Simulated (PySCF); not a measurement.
# C3H3DyO6 at 2 levels of theory: results, times and hardware

C3H3DyO6 has 13 atoms, and is taken here with a charge of −1 and with spin multiplicity 1. A run at the M06-L level (172 basis functions) took 44 s in PySCF, on 4 threads of an AMD EPYC (Zen 3), building on an earlier run. Every run below took under a minute.

Neighbour distances: Dy–O 2.54 Å, Dy–C 2.86 Å, C–O 1.25 Å, C–H 1.13 Å. Single points with forces, run with PySCF 2.14.0. Settings: Dy lcecp-0-SVP with ECP56, O def2-SVP, C def2-SVP, H def2-SVP (172 functions); density fitting; 10 f electrons in the core, outside the multiplicity; started from an earlier run. Each one ran with 4 threads of an AMD EPYC (Zen 3).
- BLYP: 26 s; energy −598.18675 hartree, HOMO–LUMO gap 5.37 eV
- M06-L: 44 s; energy −598.26396 hartree, HOMO–LUMO gap 6.25 eV

No ratio is drawn from the two times, because of a start from an earlier run.

The M06-L run was launched with `OMP_NUM_THREADS=4 python run.py`.

Times are wall-clock times, each measured once on a shared host, where other jobs can slow it. The results hold for the settings shown, and need not be converged.
